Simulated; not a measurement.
# The cost of calculations on Ba3In2O5Br2

The system is a crystal of composition Ba3In2O5Br2. A run at the HSE06 level (12 atoms, 4×4×4 k mesh) needed 11 min, on 4 threads of an Intel Xeon Platinum 8375C (Ice Lake).

Cell: 12 atoms, space group I4/mmm, edges of 13.434 Å, angles of 161.7°, 161.7° and 26°, 19.97 Å³ per atom. Single points with forces, stress, DOS, Bader charges, populations and fields on a grid, run with an electronic-structure code. Settings: no spin polarisation. Each run used 4 threads of an Intel Xeon Platinum 8375C (Ice Lake).

| Method | Basis | k mesh | Gap (eV) | Pressure (GPa) | Largest force (eV/Å) | Wall time | Notes |
| --- | --- | --- | --- | --- | --- | --- | --- |
| r²SCAN | PAW (an earlier set), 500 eV | 8×8×8 | 2.05 | 0.0 | 0.002 | 76 s | also bands on a path |
| HSE06 | PAW (an earlier set), 420 eV | 4×4×4 | 2.77 | −0.4 | 0.113 | 11 min | also bands on a path |
| PBE0 | PAW (an earlier set), 420 eV | 4×4×4 | 3.48 | −0.5 | 0.107 | 4.5 min |  |

No ratio to r²SCAN is drawn for HSE06 or PBE0, since the runs differ in settings.

Starting cell: 12 atoms, space group I4/mmm, edges of 13.273 Å, angles of 161.6°, 161.6° and 26.2°, 19.50 Å³ per atom. Relaxation of cell and atoms, computed with an electronic-structure code. Settings: plane waves to 500 eV with PAW (an earlier set); a 6×6×6 k mesh; no spin polarisation. r²SCAN took 97 s on 4 threads of an Intel Xeon Platinum 8375C (Ice Lake). Result: relaxed volume 19.97 Å³/atom, gap 2.05 eV.

The HSE06 run was launched with `dft run input.yaml --threads 4 --pin off --max-ram 10240MiB --backend cpu --events-out ev --progress --plain --runs-dir out`.

Each time is the wall time of a single run on a host shared with other jobs, which makes it rough. The program was a development build of December 2026, and later builds may differ in speed. Gaps are read on the k mesh, which can miss the band edges. Results belong to these settings; their convergence is not shown here.
